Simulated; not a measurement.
The cost of calculations on CH7GeN

CH7GeN has 10 atoms, and is taken here as neutral and with spin multiplicity 1. A run at the CCSD(T)/def2-TZVPP level (208 basis functions) took 77 s, on 4 threads of an Arm Neoverse V1, building on an earlier run. Every run below took under five minutes.

Neighbour distances include: Ge–N 1.83 Å, C–N 1.44 Å, Ge–H 1.54 to 1.55 Å, N–H 1.02 Å. Single points, run with an electronic-structure code. Settings: no search from other starts; started from an earlier run. Each one ran with 4 threads of an Arm Neoverse V1.

Method     Basis                       Energy (hartree)  Correlation energy (hartree)  HOMO–LUMO gap (eV)  Wall time  Notes
BLYP-D4    def2-TZVP (152 functions)   −2174.11023       –                             4.91                1.1 s
PBE-D4     def2-TZVP (152 functions)   −2173.65069       –                             4.96                1.2 s
r²SCAN-D4  def2-TZVP (152 functions)   −2174.02708       –                             5.67                2.4 s
HF         def2-TZVP (152 functions)   −2171.78467       –                             13.39               0.75 s
B3LYP-D4   def2-TZVP (152 functions)   −2174.16017       –                             6.66                1.6 s
PBE0-D4    def2-TZVP (152 functions)   −2173.72017       –                             7.16                1.6 s
ωB97X-V    def2-TZVP (152 functions)   −2173.87736       –                             11.52               4.5 s
B2PLYP     def2-TZVP (152 functions)   −2173.63285       –                             –                   2.5 s      11 frozen orbitals
MP2        def2-TZVP (152 functions)   −2172.42380       −0.63910                      –                   1.1 s      11 frozen orbitals
RPA@PBE    def2-TZVP (152 functions)   −2172.78714       −1.05207                      –                   2.3 s      11 frozen orbitals
CCSD(T)    def2-TZVPP (208 functions)  −2172.50481       −0.71765                      –                   77 s       11 frozen orbitals

No ratio to PBE-D4/def2-TZVP is drawn for the higher levels, because of different settings or a start from an earlier run.

The CCSD(T)/def2-TZVPP run was launched with:
    dft run in.yaml --threads 4 --pin off --events-out ev --progress --plain --max-ram 3916MiB

Each time is the wall time of a single run on a host shared with other jobs, which makes it rough. The program was a development build of December 2026, and later builds may differ in speed. The results hold for the settings shown, and need not be converged.
